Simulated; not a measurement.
# Timings for HgBr2: PBE, CCSD(T) and more

HgBr2 has 3 atoms, and is taken here as neutral and with spin multiplicity 1. A run at the CCSD(T)/def2-TZVPP level (155 basis functions) finished in 20 s, on 2 threads of an Arm Neoverse V2, building on an earlier run. Every run below took under a minute.

Neighbour distances: Hg–Br 2.42 Å. Single points, run with an electronic-structure code. Settings: no search from other starts; core potential; started from an earlier run. Hardware for each run: 2 threads of an Arm Neoverse V2.

| Method | Basis | Energy (hartree) | Correlation energy (hartree) | HOMO–LUMO gap (eV) | Wall time | Notes |
| --- | --- | --- | --- | --- | --- | --- |
| BLYP-D4 | def2-TZVP (139 functions) | −5301.92095 | – | 3.57 | 3.0 s |  |
| PBE-D4 | def2-TZVP (139 functions) | −5301.15225 | – | 3.66 | 2.4 s |  |
| B97M-V | def2-TZVP (139 functions) | −5300.95035 | – | 4.30 | 11 s |  |
| r²SCAN-D4 | def2-TZVP (139 functions) | −5301.92587 | – | 4.09 | 7.0 s | also forces |
| HF | def2-TZVP (139 functions) | −5297.45032 | – | 11.99 | 1.9 s |  |
| B3LYP-D4 | def2-TZVP (139 functions) | −5302.00114 | – | 5.24 | 3.8 s |  |
| PBE0-D4 | def2-TZVP (139 functions) | −5301.29225 | – | 5.77 | 4.4 s |  |
| ωB97M-V | def2-TZVP (139 functions) | −5301.51619 | – | 9.91 | 12 s |  |
| PBE-QIDH | def2-TZVP (139 functions) | −5300.48689 | – | – | 6.5 s | 18 frozen orbitals |
| MP2 | def2-TZVP (139 functions) | −5298.43418 | −0.98386 | – | 2.8 s | 18 frozen orbitals |
| RPA@PBE | def2-TZVP (139 functions) | −5298.75398 | −1.35914 | – | 5.5 s | 18 frozen orbitals |
| CCSD(T) | def2-TZVPP (155 functions) | −5298.64515 | −1.19380 | – | 20 s | 18 frozen orbitals |

No ratio to PBE-D4/def2-TZVP is drawn for the higher levels, because of different settings or a start from an earlier run.

The CCSD(T)/def2-TZVPP run was launched with `dft run in.yaml --threads 2 --pin off --events-out ev --progress --plain --max-ram 4352MiB`.

Times are wall-clock times, each measured once on a host shared with other jobs, which makes it rough. The times of the program are those of a development build of December 2026. Results belong to these settings; their convergence is not shown here.
